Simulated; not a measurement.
How long does CCSD(T) take for CH5BCl2Si?

CH5BCl2Si (SMILES BC[SiH](Cl)Cl) has 10 atoms, and is taken here as neutral and with spin multiplicity 1. A run at the CCSD(T)/def2-SVP level (107 basis functions) needed 4.5 s, on 2 threads of an Intel Xeon 6975P-C (Granite Rapids). Every run below took under ten seconds.

Neighbour distances include: Si–Cl 2.06 Å, Si–C 1.87 Å, B–C 1.55 Å, Si–H 1.48 Å. Single points, run with an electronic-structure code. Hardware for each run: 2 threads of an Intel Xeon 6975P-C (Granite Rapids).

Method   Basis                       Energy (hartree)  Correlation energy (hartree)  HOMO–LUMO gap (eV)  Dipole (D)  Wall time  Notes
PBE0     def2-TZVPD (254 functions)  −1275.50205       –                             7.19                2.10        6.0 s      also forces
MP2      def2-TZVPP (258 functions)  −1274.33315       −0.77123                      –                   –           3.9 s      17 frozen orbitals
CCSD(T)  def2-SVP (107 functions)    −1273.73063       −0.66161                      –                   –           4.5 s      17 frozen orbitals

No ratio to PBE0/def2-TZVPD is drawn for MP2/def2-TZVPP or CCSD(T)/def2-SVP, since the runs differ in settings.

Another geometry was used too. Neighbour distances include: Si–Cl 2.02 Å, Si–C 1.91 Å, B–C 1.56 Å, Si–H 1.46 Å. Single point, run with an electronic-structure code. Settings: def2-SVP (107 functions); no search from other starts. r²SCAN-D4 took 1.0 s on 2 threads of an Intel Xeon 6975P-C (Granite Rapids). Result: energy −1275.39022 hartree, HOMO–LUMO gap 5.49 eV.

The CCSD(T)/def2-SVP run was launched with:
    dft run input.yaml --threads 2 --pin off --max-ram 4350MiB --events-out events.jsonl --progress --plain --runs-dir runs

Times are wall-clock times, each measured once on a host shared with other jobs, which makes it rough. The times of the program are those of a development build of December 2026. Unless noted, its times include a search for a lower state from other starts. The results hold for the settings shown, and need not be converged.
